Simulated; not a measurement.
# How long does CCSD(T) take for TaN4H9S?

TaN4H9S has 15 atoms, and is taken here as neutral and with spin multiplicity 1. A run at the CCSD(T)/def2-TZVPP level finished in 4.8 min, on 8 threads of an Intel Xeon 6975P-C (Granite Rapids). Every run below took under five minutes.

Neighbour distances: Ta–S 2.47 Å, Ta–N 1.97 to 2.02 Å, S–H 1.35 Å, N–H 1.01 to 1.02 Å. Single points, run with an electronic-structure code. Settings: def2-TZVPP; core potential. Hardware for each run: 8 threads of an Intel Xeon 6975P-C (Granite Rapids).

| Method | Energy (hartree) | Dipole (D) | Wall time | Notes |
| --- | --- | --- | --- | --- |
| PBE-D4 | −679.54436 | 3.15 | 1.8 s | also forces |
| r²SCAN-D4 | −679.82675 | 3.21 | 2.8 s | also forces |
| B3LYP-D4 | −680.00143 | 3.15 | 3.2 s | also forces |
| PBE0-D4 | −679.53565 | 3.19 | 3.2 s | also forces |
| ωB97M-V | −679.72981 | 3.21 | 6.4 s | also forces |
| PBE-QIDH | −679.30994 | – | 4.1 s |  |
| MP2 | −678.68357 | – | 3.0 s |  |
| CCSD(T) | −678.77320 | – | 4.8 min |  |

On like hardware and at like settings, r²SCAN-D4 took about 1.6 times as long as PBE-D4, and ωB97M-V about 3.6 times. No ratio to PBE-D4 is drawn for PBE-QIDH, MP2 or CCSD(T), since the runs differ in settings.

The CCSD(T) run was launched with `dft run input.yaml --threads 8 --pin off --max-ram 18432MiB --backend cpu --events-out ev --progress --plain --runs-dir out`.

Each time is the wall time of a single run on a shared host, where other jobs can slow it. The times of the program are those of a development build of December 2026. Unless noted, its times include a search for a lower state from other starts. Results belong to these settings; their convergence is not shown here.
